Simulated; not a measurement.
# The cost of calculations on Ga46SnO72

The system is a supercell of composition Ga46SnO72 with a charge of −2 per cell. A run at the HSE06 level (119 atoms, 1×1×1 shifted k mesh) took 54 s, on one NVIDIA GB200 GPU and 8 threads of an Arm Neoverse V2. Every run below took under five minutes.

Cell: 119 atoms, edges of 12.277, 9.142 and 11.621 Å, angles of 90°, 103.7° and 90°, 10.65 Å³ per atom. Single points with forces, populations and analysis of states, run with an electronic-structure code. Settings: a 1×1×1 shifted k mesh; no spin polarisation; symmetry off.
- LDA (plane waves to 420 eV with PAW): 13 s on one NVIDIA H100 GPU and 4 threads of an AMD EPYC 7R13 (Zen 3); gap 2.14 eV, largest force 0.373 eV/Å
- PBE (plane waves to 420 eV with PAW): 11 s on one NVIDIA H100 GPU and 4 threads of an AMD EPYC 7R13 (Zen 3); gap 2.23 eV, largest force 0.293 eV/Å
- r²SCAN (plane waves to 500 eV with PAW): 15 s on one NVIDIA H100 GPU and 4 threads of an AMD EPYC 7R13 (Zen 3); gap 2.75 eV, largest force 0.281 eV/Å
- HSE06 (plane waves to 420 eV with PAW): 54 s on one NVIDIA GB200 GPU and 8 threads of an Arm Neoverse V2; gap 3.88 eV, largest force 0.557 eV/Å
- PBE0 (plane waves to 420 eV with PAW): 1.9 min on one NVIDIA H100 GPU and 4 threads of an AMD EPYC 7R13 (Zen 3); gap 4.62 eV, largest force 0.558 eV/Å

No ratio to PBE is drawn for r²SCAN, HSE06 or PBE0, because of different hardware or settings or a GPU on a shared host. The gap is 1.65 eV wider with HSE06 than with PBE.

The HSE06 run was launched with `dft run in.yaml --threads 8 --pin off --max-ram 118750MiB --runs-dir r --events-out ev --progress --plain --backend cuda --devices 0, --max-vram 170GiB`.

Times are wall-clock times, each measured once on a host shared with other jobs, which makes it rough. Other jobs may have used the GPU too. The program was a development build of December 2026, and later builds may differ in speed. Gaps lie between the cell's highest filled and lowest empty level on the k mesh. Results belong to these settings; their convergence is not shown here.
